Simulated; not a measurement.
# O at 4 levels of theory: results, times and hardware

The system is a crystal of composition O. A run at the HSE06 level (2 atoms, 12×12×12 k mesh) took 3.0 min, on 1 thread of an Arm Neoverse V1. Every run below took under ten minutes.

Starting cell: 2 atoms, space group Fmmm, edges of 3.953, 3.657 and 2.574 Å, angles of 76.6°, 64.1° and 39.3°, 10.42 Å³ per atom. Relaxations of cell and atoms, computed with an electronic-structure code. Settings: no spin polarisation.
- PBE-D3(BJ) (plane waves to 420 eV with PAW; 8×8×8 mesh): 7.5 s on 2 threads of an Intel Xeon 6975P-C (Granite Rapids); relaxed volume 11.61 Å³/atom, no gap
- r²SCAN (plane waves to 500 eV with PAW; 18×18×18 mesh): 5.3 min on 1 thread of an Arm Neoverse V2; relaxed volume 10.77 Å³/atom, no gap

No ratio is drawn from the two times, since the runs differ in hardware and settings.

The cell is the same as at the start above. Single points with forces and stress, computed with an electronic-structure code. Settings: a 12×12×12 k mesh; no spin polarisation. Each run used 1 thread of an Arm Neoverse V1.
- PBEsol (all-electron LAPW; also bands on a path): 2.6 min; no gap, pressure 8.3 GPa, largest force 3.488 eV/Å
- HSE06 (plane waves to 420 eV with PAW; also Bader charges and fields on a grid): 3.0 min; no gap, pressure 3.8 GPa, largest force 1.781 eV/Å

No cost ratio is given, since the runs differ in settings. The forces show that the atoms are well away from equilibrium.

The HSE06 run was launched with `dft run input.yaml --threads 1 --pin off --max-ram 2560MiB --backend cpu --events-out ev --progress --plain --runs-dir out`.

Each time is the wall time of a single run on a host shared with other jobs, which makes it rough. The program was a development build of December 2026, and later builds may differ in speed. The results hold for the settings shown, and need not be converged.
